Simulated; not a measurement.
# Timings for Mg3O4: PBE, RPA@PBE and more

Mg3O4 has 7 atoms, and is taken here with a charge of −1 and with spin multiplicity 2. A run at the RPA@PBE/def2-TZVPD level (265 basis functions) finished in 61 s, on 4 threads of an AMD EPYC, building on an earlier run.

Neighbour distances: Mg–Mg 2.57 to 2.60 Å, Mg–O 1.86 to 2.17 Å, O–O 1.53 Å. Single points, computed with an electronic-structure code. Settings: def2-TZVPD (265 functions); unrestricted; no search from other starts; started from an earlier run. Each run used 4 threads of an AMD EPYC.

| Method | Energy (hartree) | Correlation energy (hartree) | Wall time | Notes |
| --- | --- | --- | --- | --- |
| BLYP-D4 | −901.45700 | – | 21 s |  |
| PBE-D4 | −900.77839 | – | 25 s | also forces |
| B97M-V | −901.20967 | – | 53 s |  |
| r²SCAN-D4 | −901.23030 | – | 37 s |  |
| PBE0-D4 | −900.79593 | – | 36 s |  |
| PBE-QIDH | −900.64646 | – | 63 s | 7 frozen orbitals |
| MP2 | −900.10435 | −1.59062 | 56 s | 7 frozen orbitals |
| RPA@PBE | −900.80945 | −2.39352 | 61 s | 7 frozen orbitals |

No ratio to PBE-D4 is drawn for the higher levels, since the runs differ in settings. The highest filled level lies above zero in at least one run, where the extra charge is then held only by the finite basis.

The RPA@PBE run was launched with `dft run in.yaml --threads 4 --pin off --events-out ev --progress --plain --max-ram 8704MiB`.

Each time is the wall time of a single run on a host shared with other jobs, which makes it rough. The program was a development build of December 2026, and later builds may differ in speed. The results hold for the settings shown, and need not be converged.
